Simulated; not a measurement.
# LiHSO at 2 levels of theory: results, times and hardware

LiHSO has 4 atoms, and is taken here as neutral and with spin multiplicity 1. A run at the r²SCAN-D4/def2-SVP level (46 basis functions) needed 3.0 s, on 1 thread of an Intel Xeon at 2.5 GHz (Skylake/Cascade Lake). Every run below took under ten seconds.

Neighbour distances: S–O 1.49 Å, Li–S 2.70 Å, Li–O 1.79 Å, Li–H 1.43 Å. Single points, computed with an electronic-structure code. Each run used 1 thread of an Intel Xeon at 2.5 GHz (Skylake/Cascade Lake).
- r²SCAN-D4 (def2-SVP, 46 functions; no search from other starts): 3.0 s; energy −481.14776 hartree
- HF (STO-3G, 20 functions): 0.64 s; energy −474.82186 hartree

No cost ratio is given, since the runs differ in settings.

The r²SCAN-D4/def2-SVP run was launched with `dft run input.yaml --threads 1 --pin off --max-ram 2610MiB --events-out events.jsonl --progress --plain --runs-dir runs`.

Each time is the wall time of a single run on a host shared with other jobs, which makes it rough. The times of the program are those of a development build of December 2026. Unless noted, its times include a search for a lower state from other starts. Results belong to these settings; their convergence is not shown here.
